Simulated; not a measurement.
# CH3AlBrF at 2 levels of theory: results, times and hardware

CH3AlBrF (SMILES [Br][AlH-]1[CH2][F+]1) has 7 atoms, and is taken here as neutral and with spin multiplicity 1. A run at the r²SCAN-D4/def2-SVP level (93 basis functions) needed 2.4 s, on 2 threads of an Intel Xeon Platinum 8259CL (Cascade Lake). Every run below took under ten seconds.

Neighbour distances include: Al–Br 2.25 Å, Al–F 1.88 Å, Al–C 1.99 Å, C–F 1.53 Å. Single points, computed with an electronic-structure code. Each run used 2 threads of an Intel Xeon Platinum 8259CL (Cascade Lake).

| Method | Basis | Energy (hartree) | HOMO–LUMO gap (eV) | Wall time | Notes |
| --- | --- | --- | --- | --- | --- |
| r²SCAN-D4 | def2-SVP (93 functions) | −2955.78277 | 6.14 | 2.4 s | no search from other starts |
| HF | STO-3G (40 functions) | −2920.93595 | – | 0.26 s |  |

No ratio is drawn from the two times, since the runs differ in settings.

The r²SCAN-D4/def2-SVP run was launched with `dft run input.yaml --threads 2 --pin off --max-ram 4350MiB --events-out events.jsonl --progress --plain --runs-dir runs`.

Each time is the wall time of a single run on a host shared with other jobs, which makes it rough. The times of the program are those of a development build of December 2026. Unless noted, its times include a search for a lower state from other starts. Results belong to these settings; their convergence is not shown here.
